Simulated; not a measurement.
# How long does r²SCAN take for BeZnSnH2S?

BeZnSnH2S has 6 atoms, and is taken here as neutral and with spin multiplicity 1. A run at the r²SCAN-D4/def2-SVP level (94 basis functions) needed 6.3 s, on 1 thread of an Intel Xeon at 2.5 GHz (Skylake/Cascade Lake). Every run below took under a minute.

Neighbour distances include: Zn–Sn 2.44 Å, Sn–S 2.57 Å, Be–Sn 2.39 Å, Zn–S 2.76 Å. Single points, run with an electronic-structure code. Hardware for each run: 1 thread of an Intel Xeon at 2.5 GHz (Skylake/Cascade Lake).
- r²SCAN-D4 (def2-SVP, 94 functions; no search from other starts; core potential): 6.3 s; energy −2407.46357 hartree
- HF (STO-3G, 61 functions): 26 s; energy −8129.38017 hartree

No ratio is drawn from the two times, since the runs differ in settings.

The r²SCAN-D4/def2-SVP run was launched with `dft run input.yaml --threads 1 --pin off --max-ram 2610MiB --events-out events.jsonl --progress --plain --runs-dir runs`.

Times are wall-clock times, each measured once on a shared host, where other jobs can slow it. The program was a development build of December 2026, and later builds may differ in speed. Unless noted, its times include a search for a lower state from other starts. Results belong to these settings; their convergence is not shown here.
